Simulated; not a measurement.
# The cost of calculations on CaNi2Si2

The system is a crystal of composition CaNi2Si2. A relaxation of cell and atoms at the r²SCAN level (5 atoms, 12×12×12 k mesh) took 5.7 min, on 1 thread of an Arm Neoverse V1. Every run below took under ten minutes.

Starting cell: 5 atoms, space group I4/mmm, edges of 5.598 Å, angles of 138.3°, 138.3° and 60.5°, 15.37 Å³ per atom. Relaxations of cell and atoms, computed with an electronic-structure code. Settings: a 12×12×12 k mesh; no spin polarisation. Each one ran with 1 thread of an Arm Neoverse V1.

| Method | Basis | Relaxed volume (Å³/atom) | Gap (eV) | Wall time | Notes |
| --- | --- | --- | --- | --- | --- |
| PBEsol | PAW, 420 eV | 14.88 | none | 3.1 min |  |
| r²SCAN | PAW, 500 eV | 15.13 | none | 5.7 min | also fields on a grid |

No cost ratio is given, since the runs differ in settings.

The r²SCAN run was launched with `dft run input.yaml --threads 1 --pin off --max-ram 2560MiB --backend cpu --events-out ev --progress --plain --runs-dir out`.

Each time is the wall time of a single run on a shared host, where other jobs can slow it. The times of the program are those of a development build of December 2026. Results belong to these settings; their convergence is not shown here.
